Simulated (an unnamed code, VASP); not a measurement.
# Timings for ReB: r²SCAN

The system is a crystal of composition ReB. A relaxation of cell and atoms at the r²SCAN level (4 atoms, 14×14×14 k mesh) finished in 5.0 min in the unnamed code, on 1 thread of an Arm Neoverse V2.

Starting cell: 4 atoms, space group Cmcm, edges of 4.822, 4.822 and 2.960 Å, angles of 90°, 90° and 144.3°, 10.05 Å³ per atom. Relaxation of cell and atoms, run with the unnamed code. Settings: plane waves to 500 eV with PAW; a 14×14×14 k mesh; no spin polarisation. r²SCAN took 5.0 min on 1 thread of an Arm Neoverse V2. Result: relaxed volume 10.04 Å³/atom, no gap.

Another cell: 4 atoms, space group Cmcm, edges of 4.775, 4.775 and 2.960 Å, angles of 90°, 90° and 143.8°, 9.97 Å³ per atom. Single point with forces and stress, run with VASP 6.6.1. Settings: plane waves to 600 eV with PAW (B, Re); a 14×14×14 k mesh; no spin polarisation; PBEsol with 1 MPI rank on an Intel Xeon Platinum 8375C (Ice Lake). Result: no gap, pressure 2.4 GPa, largest force 0.077 eV/Å.

The r²SCAN run was launched with `dft run input.yaml --threads 1 --pin off --max-ram 2560MiB --backend cpu --events-out ev --progress --plain --runs-dir out`.

Times are wall-clock times, each measured once on a shared host, where other jobs can slow it. The unnamed code was a development build of December 2026, and later builds may differ in speed. The results hold for the settings shown, and need not be converged.
